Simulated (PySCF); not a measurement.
# How long does CAM-B3LYP take for C6H2N2S?

C6H2N2S (SMILES C#Cc1cc(C#N)sn1) has 11 atoms, and is taken here as neutral and with spin multiplicity 1. An NMR calculation at the CAM-B3LYP/pcSseg-1 level (170 basis functions) finished in 24 s in PySCF, on 1 thread of an Intel Xeon Platinum 8488C (Sapphire Rapids).

Neighbour distances include: N–S 1.61 Å, C–S 1.74 Å, C–N 1.15 to 1.32 Å, C–C 1.20 to 1.42 Å. NMR calculation, run with PySCF 2.14.0 (with in-house routines). Settings: pcSseg-1 (170 functions); density fitting; continuum solvent, benzene. CAM-B3LYP took 24 s on 1 thread of an Intel Xeon Platinum 8488C (Sapphire Rapids). Result: mean C shielding 60.7 ppm, mean H shielding 26.25 ppm, HOMO–LUMO gap 7.48 eV.

Another geometry was used too. Neighbour distances include: N–S 1.65 Å, C–S 1.73 Å, C–N 1.15 to 1.31 Å, C–C 1.20 to 1.42 Å. NMR calculation, computed with PySCF 2.14.0 (with in-house routines). Settings: pcSseg-1 (170 functions); density fitting; continuum solvent, acetonitrile. OPBE took 15 s on 1 thread of an Intel Xeon Platinum 8488C (Sapphire Rapids). Result: mean C shielding 71.6 ppm, mean H shielding 25.70 ppm, HOMO–LUMO gap 3.52 eV.

Each time is the wall time of a single run on a host shared with other jobs, which makes it rough. Results belong to these settings; their convergence is not shown here.
